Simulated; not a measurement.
# Ga12P13 at 2 levels of theory: results, times and hardware

The system is a supercell of composition Ga12P13 with a charge of −1 per cell. A run at the HSE06 level (25 atoms, 1×1×1 shifted k mesh) finished in 12 s, on one NVIDIA H100 GPU and 4 threads of an AMD EPYC 7R13 (Zen 3).

Cell: 25 atoms, edges of 7.691, 7.691 and 11.537 Å, angles of 60°, 19.30 Å³ per atom. Single points with forces, populations and analysis of states, computed with an electronic-structure code. Settings: a 1×1×1 shifted k mesh; no spin polarisation; symmetry off.

| Method | Basis | Gap (eV) | Largest force (eV/Å) | Wall time | Hardware |
| --- | --- | --- | --- | --- | --- |
| r²SCAN | PAW, 500 eV | 1.58 | 0.488 | 16 s | 4 threads, AMD EPYC 7R13 (Zen 3) |
| HSE06 | PAW, 420 eV | – | 0.371 | 12 s | 1 × NVIDIA H100 + 4 threads, AMD EPYC 7R13 (Zen 3) |

No cost ratio is given, since the runs differ in hardware and settings. At one k point in this cell, the results of HSE06 may be off.

The HSE06 run was launched with `dft run in.yaml --threads 4 --pin off --max-ram 42750MiB --runs-dir r --events-out ev --progress --plain --backend cuda --devices 0, --max-vram 37GiB`.

Each time is the wall time of a single run on a shared host, where other jobs can slow it. Other jobs may have used the GPU too. The times of the program are those of a development build of December 2026. Gaps lie between the cell's highest filled and lowest empty level on the k mesh. The 1×1×1 mesh is coarse, and a denser one would cost more. Results belong to these settings; their convergence is not shown here.
